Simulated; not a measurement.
# Timings for GaAl35N35: r²SCAN and HSE06

The system is a supercell of composition GaAl35N35. A run at the HSE06 level (71 atoms, 1×1×1 shifted k mesh) took 5.6 min, on 8 threads of an Intel Xeon at 2.5 GHz (Skylake/Cascade Lake). Every run below took under ten minutes.

Cell: 71 atoms, edges of 9.389, 9.389 and 10.035 Å, angles of 90°, 90° and 120°, 10.79 Å³ per atom. Single points with forces, run with an electronic-structure code. Settings: a 1×1×1 shifted k mesh; spin-polarised; total moment held. Hardware for each run: 8 threads of an Intel Xeon at 2.5 GHz (Skylake/Cascade Lake).
- r²SCAN (plane waves to 500 eV with PAW (an earlier set)): 47 s; gap 1.21 eV, largest force 0.210 eV/Å, net moment 1.00 μB
- HSE06 (plane waves to 420 eV with PAW (an earlier set)): 5.6 min; gap 1.54 eV, largest force 0.352 eV/Å, net moment 1.00 μB

No ratio is drawn from the two times, since the runs differ in settings.

The HSE06 run was launched with `dft run input.yaml --threads 8 --pin off --max-ram 19783MiB --backend cpu --events-out ev --progress --plain --runs-dir out`.

Each time is the wall time of a single run on a host shared with other jobs, which makes it rough. The program was a development build of December 2026, and later builds may differ in speed. With spin, its times can include a search for a lower state. Gaps lie between the cell's highest filled and lowest empty level on the k mesh. The 1×1×1 mesh is coarse, and a denser one would cost more. The results hold for the settings shown, and need not be converged.
